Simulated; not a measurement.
# Timings for CH4FGaSi: r²SCAN and PBE0

CH4FGaSi has 8 atoms, and is taken here with a charge of +1 and with spin multiplicity 2. A run at the PBE0/def2-TZVPD level (210 basis functions) took 11 s, on 2 threads of an Arm Neoverse V1. Every run below took under five minutes.

Neighbour distances include: Ga–C 2.09 Å, Si–F 1.66 Å, Si–C 1.84 Å, Si–H 1.49 Å. Single point, computed with an electronic-structure code. Settings: def2-TZVPD (210 functions); unrestricted. PBE0 took 11 s on 2 threads of an Arm Neoverse V1. Result: energy −2354.01401 hartree.

Another geometry was used too. Neighbour distances include: Ga–C 2.05 Å, Si–F 1.69 Å, Si–C 1.84 Å, Si–H 1.47 to 1.48 Å. The geometry need not be a minimum. Single point, run with an electronic-structure code. Settings: def2-mTZVPP (126 functions); restricted open-shell; density fitting. r²SCAN+rVV10 took 2.9 min on 2 threads of an Arm Neoverse V1. Result: energy −2354.30417 hartree.

The PBE0/def2-TZVPD run was launched with `dft run input.yaml --threads 2 --pin off --max-ram 4350MiB --events-out events.jsonl --progress --plain --runs-dir runs`.

Each time is the wall time of a single run on a host shared with other jobs, which makes it rough. The program was a development build of December 2026, and later builds may differ in speed. Unless noted, its times include a search for a lower state from other starts. The results hold for the settings shown, and need not be converged.
